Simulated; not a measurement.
# W17CuS35 at 3 levels of theory: results, times and hardware

The system is a supercell of composition W17CuS35. A run at the HSE06 level (53 atoms, 1×1×1 shifted k mesh) finished in 92 s, on one NVIDIA H100 GPU and 2 threads of an AMD EPYC 7R13 (Zen 3), building on an earlier run. Every run below took under five minutes.

Cell: 53 atoms, edges of 9.381, 9.381 and 12.165 Å, angles of 90°, 90° and 120°, 17.49 Å³ per atom. Single points with forces, computed with an electronic-structure code. Settings: a 1×1×1 shifted k mesh; spin-polarised; total moment held. Hardware for each run: one NVIDIA H100 GPU and 2 threads of an AMD EPYC 7R13 (Zen 3).

| Method | Basis | Gap (eV) | Largest force (eV/Å) | Net moment (μB) | Wall time | Notes |
| --- | --- | --- | --- | --- | --- | --- |
| PBE | PAW (an earlier set), 550 eV | 0.27 | 0.018 | 1.00 | 5.8 s |  |
| r²SCAN | PAW (an earlier set), 500 eV | 0.42 | 0.396 | 1.00 | 13 s |  |
| HSE06 | PAW (an earlier set), 420 eV | – | 0.607 | – | 92 s | started from an earlier run; also populations, field gradients and analysis of states |

No ratio to PBE is drawn for r²SCAN or HSE06, since the runs differ in settings. At one k point in this cell, the results of HSE06 may be off.

Each time is the wall time of a single run on a host shared with other jobs, which makes it rough. Other jobs may have used the GPU too. The program was a development build of December 2026, and later builds may differ in speed. With spin, its times can include a search for a lower state. Gaps lie between the cell's highest filled and lowest empty level on the k mesh. The 1×1×1 mesh is coarse, and a denser one would cost more. The results hold for the settings shown, and need not be converged.
